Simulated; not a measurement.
# What HF and r²SCAN cost for C5H13N2

C5H13N2 (SMILES C[N+]1(C)CC(N)C1) has 20 atoms, and is taken here with a charge of +1 and with spin multiplicity 1. A run at the r²SCAN-D4/def2-SVP level (163 basis functions) took 3.6 s, on 2 threads of an Intel Xeon at 2.7 GHz. Every run below took under ten seconds.

Neighbour distances: C–N 1.44 to 1.49 Å, C–C 1.54 Å, N–H 1.01 Å, C–H 1.09 to 1.10 Å. Single points, computed with an electronic-structure code. Hardware for each run: 2 threads of an Intel Xeon at 2.7 GHz.

| Method | Basis | Energy (hartree) | HOMO–LUMO gap (eV) | Wall time | Notes |
| --- | --- | --- | --- | --- | --- |
| r²SCAN-D4 | def2-SVP (163 functions) | −307.18181 | 6.46 | 3.6 s | no search from other starts |
| HF | STO-3G (48 functions) | −301.93218 | – | 0.65 s |  |

No cost ratio is given, since the runs differ in settings.

The r²SCAN-D4/def2-SVP run was launched with `dft run input.yaml --threads 2 --pin off --max-ram 5220MiB --events-out events.jsonl --progress --plain --runs-dir runs`.

Times are wall-clock times, each measured once on a shared host, where other jobs can slow it. The times of the program are those of a development build of December 2026. Unless noted, its times include a search for a lower state from other starts. Results belong to these settings; their convergence is not shown here.
